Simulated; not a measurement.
# LuY3O6 at 4 levels of theory: results, times and hardware

The system is a crystal of composition LuY3O6. A run at the HSE06 level (10 atoms, 4×4×2 k mesh) finished in 2.4 min, on 4 threads of an Arm Neoverse V1. Every run below took under five minutes.

Cell: 10 atoms, space group Pm, edges of 5.823, 3.637 and 6.289 Å, angles of 90°, 89.9° and 90°, 13.32 Å³ per atom. Single points with forces, stress and bands on a path, computed with an electronic-structure code. Settings: no spin polarisation. Each one ran with 4 threads of an Arm Neoverse V1.

| Method | Basis | k mesh | Gap (eV) | Pressure (GPa) | Largest force (eV/Å) | Wall time | Notes |
| --- | --- | --- | --- | --- | --- | --- | --- |
| PBE | PAW, 420 eV | 4×8×4 | 4.25 | 2.9 | 0.115 | 30 s |  |
| r²SCAN | PAW, 500 eV | 4×8×4 | 4.73 | 0.0 | 0.005 | 39 s | also fields on a grid |
| HSE06 | PAW, 420 eV | 4×4×2 | 5.86 | −0.5 | 0.141 | 2.4 min |  |
| PBE0 | PAW, 420 eV | 4×4×2 | 6.59 | −0.5 | 0.141 | 2.3 min |  |

No ratio to PBE is drawn for r²SCAN, HSE06 or PBE0, since the runs differ in settings.

Starting cell: 10 atoms, space group Pm, edges of 5.881, 3.655 and 6.318 Å, angles of 90°, 89.9° and 90°, 13.58 Å³ per atom. Relaxation of cell and atoms, computed with an electronic-structure code. Settings: plane waves to 500 eV with PAW; a 4×6×4 k mesh; no spin polarisation. r²SCAN took 2.1 min on 4 threads of an Arm Neoverse V1. Result: relaxed volume 13.32 Å³/atom, gap 4.70 eV.

The HSE06 run was launched with `dft run input.yaml --threads 4 --pin off --max-ram 6451MiB --backend cpu --events-out ev --progress --plain --runs-dir out`.

Times are wall-clock times, each measured once on a host shared with other jobs, which makes it rough. The program was a development build of December 2026, and later builds may differ in speed. Gaps are read on the k mesh, which can miss the band edges. The results hold for the settings shown, and need not be converged.
